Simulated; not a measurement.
Timings for SiHSeO: PBE, CCSD(T) and more

SiHSeO has 4 atoms, and is taken here with a charge of −1 and with spin multiplicity 1. A run at the CCSD(T)/def2-TZVPPD level (162 basis functions) needed 16 s, on 2 threads of an Arm Neoverse V1.

Neighbour distances: Si–Se 2.54 Å, Si–O 1.55 Å, Se–H 1.47 Å. Single points, computed with an electronic-structure code. Settings: def2-TZVPPD (162 functions). Hardware for each run: 2 threads of an Arm Neoverse V1.

Method     Energy (hartree)  Correlation energy (hartree)  HOMO–LUMO gap (eV)  Wall time  Notes
PBE-D4     −2766.44123       –                             –                   1.6 s
r²SCAN-D4  −2766.94314       –                             –                   3.9 s
B3LYP-D4   −2767.08284       –                             –                   3.1 s
PBE0-D4    −2766.53148       –                             4.50                2.7 s
ωB97M-V    −2766.84685       –                             –                   9.0 s
CCSD(T)    −2765.01142       −0.67470                      –                   16 s       15 frozen orbitals

At the same numerical settings on the same kind of machine, r²SCAN-D4 took about 2.3 times as long as PBE-D4, ωB97M-V about 5.5 times and CCSD(T) about 9.4 times.

The CCSD(T) run was launched with:
    dft run in.yaml --threads 2 --pin off --events-out ev --progress --plain --max-ram 4352MiB

Each time is the wall time of a single run on a shared host, where other jobs can slow it. The program was a development build of December 2026, and later builds may differ in speed. Unless noted, its times include a search for a lower state from other starts. Results belong to these settings; their convergence is not shown here.
